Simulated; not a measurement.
# CH5Al at 12 levels of theory: results, times and hardware

CH5Al has 7 atoms, and is taken here as neutral and with spin multiplicity 1. A run at the CCSD(T)/def2-TZVPP level (143 basis functions) finished in 6.0 s, on 2 threads of an Arm Neoverse V1. Every run below took under ten seconds.

Neighbour distances: Al–H 1.67 Å, C–H 1.09 Å. No bond of normal length joins AlH and CH4, which come within 2.45 Å. Single points, computed with an electronic-structure code. Each run used 2 threads of an Arm Neoverse V1.

| Method | Basis | Energy (hartree) | Correlation energy (hartree) | HOMO–LUMO gap (eV) | Wall time | Notes |
| --- | --- | --- | --- | --- | --- | --- |
| BLYP-D4 | def2-TZVPP (143 functions) | −283.49506 | – | – | 1.1 s |  |
| PBE-D4 | def2-TZVPP (143 functions) | −283.30722 | – | – | 1.0 s |  |
| B97M-V | def2-TZVPP (143 functions) | −283.45599 | – | – | 4.4 s |  |
| r²SCAN-D4 | def2-TZVPP (143 functions) | −283.44522 | – | – | 1.9 s |  |
| HF | STO-3G (19 functions) | −279.22022 | – | – | 0.10 s |  |
| B3LYP-D4 | def2-TZVPP (143 functions) | −283.55005 | – | – | 1.2 s |  |
| PBE0-D4 | def2-TZVPP (143 functions) | −283.33971 | – | 4.01 | 1.2 s |  |
| ωB97M-V | def2-TZVPP (143 functions) | −283.45610 | – | – | 4.2 s |  |
| B2PLYP | def2-TZVPP (143 functions) | −283.34896 | – | – | 1.9 s | 6 frozen orbitals |
| MP2 | def2-QZVPP (277 functions) | −282.95855 | −0.28026 | – | 6.5 s | 6 frozen orbitals |
| RPA@PBE | def2-TZVPP (143 functions) | −283.16202 | −0.51308 | – | 2.0 s | 6 frozen orbitals |
| CCSD(T) | def2-TZVPP (143 functions) | −282.98124 | −0.31179 | – | 6.0 s | 6 frozen orbitals |

At the same numerical settings on the same kind of machine, B2PLYP/def2-TZVPP took about 1.9 times as long as PBE-D4/def2-TZVPP, RPA@PBE/def2-TZVPP about 2.0 times and CCSD(T)/def2-TZVPP about 6.0 times. No ratio to PBE-D4/def2-TZVPP is drawn for MP2/def2-QZVPP, since the runs differ in settings.

The CCSD(T)/def2-TZVPP run was launched with `dft run in.yaml --threads 2 --pin off --events-out ev --progress --plain --max-ram 4352MiB`.

Each time is the wall time of a single run on a shared host, where other jobs can slow it. The program was a development build of December 2026, and later builds may differ in speed. Unless noted, its times include a search for a lower state from other starts. Results belong to these settings; their convergence is not shown here.
